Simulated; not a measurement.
What PBE and HSE06 cost for In2SbN

The system is a crystal of composition In2SbN. A run at the HSE06 level (8 atoms, 4×2×4 k mesh) finished in 3.8 min, on 4 threads of an Arm Neoverse V1. Every run below took under five minutes.

Cell: 8 atoms, space group Pmn2_1, edges of 3.965, 8.425 and 5.594 Å, angles of 90°, 23.36 Å³ per atom. Single points with forces, stress and bands on a path, run with an electronic-structure code. Settings: no spin polarisation. Each run used 4 threads of an Arm Neoverse V1.

Method  Basis        k mesh  Gap (eV)  Pressure (GPa)  Largest force (eV/Å)  Wall time  Notes
PBE     PAW, 420 eV  6×4×6   none      2.3             0.171                 37 s
r²SCAN  PAW, 500 eV  6×4×6   none      0.1             0.042                 34 s
HSE06   PAW, 420 eV  4×2×4   none      −0.6            0.191                 3.8 min    also fields on a grid

No ratio to PBE is drawn for r²SCAN or HSE06, since the runs differ in settings.

Starting cell: 8 atoms, space group Pmn2_1, edges of 3.913, 8.626 and 5.689 Å, angles of 90°, 24.00 Å³ per atom. Relaxation of cell and atoms, computed with an electronic-structure code. Settings: plane waves to 500 eV with PAW; a 6×4×4 k mesh; no spin polarisation. r²SCAN took 2.7 min on 4 threads of an Arm Neoverse V1. Result: relaxed volume 23.36 Å³/atom, no gap.

The HSE06 run was launched with:
    dft run input.yaml --threads 4 --pin off --max-ram 6451MiB --backend cpu --events-out ev --progress --plain --runs-dir out

Times are wall-clock times, each measured once on a shared host, where other jobs can slow it. The program was a development build of December 2026, and later builds may differ in speed. Results belong to these settings; their convergence is not shown here.
